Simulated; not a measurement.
# The cost of calculations on Ge2O2

Ge2O2 has 4 atoms, and is taken here as neutral and with spin multiplicity 3, which need not be its ground state. A run at the RPA@PBE/def2-TZVP level (158 basis functions) finished in 3.5 s, on 4 threads of an Arm Neoverse V2, building on an earlier run. Every run below took under a minute.

Neighbour distances: Ge–Ge 2.70 Å, Ge–O 1.86 Å. Single points, run with an electronic-structure code. Settings: unrestricted; no search from other starts. Each run used 4 threads of an Arm Neoverse V2.

| Method | Basis | Energy (hartree) | Correlation energy (hartree) | Wall time | Notes |
| --- | --- | --- | --- | --- | --- |
| BLYP-D4 | def2-TZVP (158 functions) | −4304.64944 | – | 2.0 s | started from an earlier run |
| PBE-D4 | def2-TZVP (158 functions) | −4303.75468 | – | 2.0 s | started from an earlier run |
| r²SCAN-D4 | def2-TZVP (158 functions) | −4304.42976 | – | 5.0 s | started from an earlier run |
| HF | 6-31G (72 functions) | −4299.71201 | – | 0.75 s |  |
| CAM-B3LYP-D4 | def2-TZVP (158 functions) | −4304.70143 | – | 13 s | started from an earlier run |
| HSE06-D4 | def2-TZVP (158 functions) | −4303.82480 | – | 8.0 s | started from an earlier run |
| PBE0-D4 | def2-TZVP (158 functions) | −4303.82847 | – | 8.0 s | started from an earlier run |
| B2PLYP | def2-TZVP (158 functions) | −4303.68605 | – | 7.0 s | 20 frozen orbitals; started from an earlier run |
| MP2 | def2-TZVP (158 functions) | −4301.42047 | −0.90700 | 3.5 s | 20 frozen orbitals; started from an earlier run |
| RPA@PBE | def2-TZVP (158 functions) | −4301.79547 | −1.39325 | 3.5 s | 20 frozen orbitals; started from an earlier run |

No ratio to PBE-D4/def2-TZVP is drawn for the higher levels, because of a start from an earlier run.

The RPA@PBE/def2-TZVP run was launched with `dft run in.yaml --threads 4 --pin off --events-out ev --progress --plain --max-ram 3916MiB`.

Times are wall-clock times, each measured once on a shared host, where other jobs can slow it. The program was a development build of December 2026, and later builds may differ in speed. The results hold for the settings shown, and need not be converged.
